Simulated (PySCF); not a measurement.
# C3H4NO: results and run times by method

C3H4NO (SMILES c1cn[oH+]c1) has 9 atoms, and is taken here with a charge of +1 and with spin multiplicity 1. A TDDFT calculation at the B3LYP/def2-SVPD level (135 basis functions) needed 9.4 s in PySCF, on 1 thread of an Arm Neoverse V2. Every run below took under ten seconds.

Neighbour distances include: N–O 1.45 Å, C–O 1.40 Å, C–N 1.29 Å, C–C 1.34 to 1.44 Å. TDDFT calculation with polarisability, computed with PySCF 2.14.0 (with in-house routines). Settings: def2-SVPD (135 functions); density fitting. B3LYP (6 singlets) took 9.4 s on 1 thread of an Arm Neoverse V2. Result: lowest singlet excitation 6.30 eV, HOMO–LUMO gap 6.53 eV.

The geometry is the same as above. Single point, computed with PySCF 2.14.0 (with in-house routines). Settings: def2-TZVP (179 functions); density fitting. ωB97X-D3(BJ) took 7.6 s on 1 thread of an Arm Neoverse V2. Result: energy −246.47668 hartree, HOMO–LUMO gap 11.64 eV.

Each time is the wall time of a single run on a shared host, where other jobs can slow it. Results belong to these settings; their convergence is not shown here.
